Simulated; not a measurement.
# C5H9NOS: results and run times by method

C5H9NOS (SMILES COC1C=C(S)C1N) has 17 atoms, and is taken here as neutral and with spin multiplicity 1. A run at the CCSD(T)/def2-SVP level (161 basis functions) took 95 s, on 2 threads of an Intel Xeon at 2.7 GHz.

Neighbour distances include: C–S 1.74 Å, C–O 1.39 to 1.40 Å, C–N 1.43 Å, C–C 1.35 to 1.58 Å. Single points, run with an electronic-structure code. Hardware for each run: 2 threads of an Intel Xeon at 2.7 GHz.
- MP2 (def2-TZVPP, 385 functions; 12 frozen orbitals): 31 s; energy −722.92799 hartree, correlation energy −1.44733 hartree
- CCSD(T) (def2-SVP, 161 functions; 12 frozen orbitals): 95 s; energy −722.24828 hartree, correlation energy −1.27512 hartree

No cost ratio is given, since the runs differ in settings.

Another geometry was used too. Neighbour distances include: C–S 1.75 Å, C–O 1.40 to 1.41 Å, C–N 1.44 Å, C–C 1.33 to 1.57 Å. Single point, run with an electronic-structure code. Settings: def2-SVP (161 functions); no search from other starts. r²SCAN-D4 took 3.6 s on 2 threads of an Intel Xeon at 2.7 GHz. Result: energy −723.46340 hartree, HOMO–LUMO gap 4.94 eV.

The CCSD(T)/def2-SVP run was launched with `dft run input.yaml --threads 2 --pin off --max-ram 5220MiB --events-out events.jsonl --progress --plain --runs-dir runs`.

Each time is the wall time of a single run on a shared host, where other jobs can slow it. The times of the program are those of a development build of December 2026. Unless noted, its times include a search for a lower state from other starts. The results hold for the settings shown, and need not be converged.
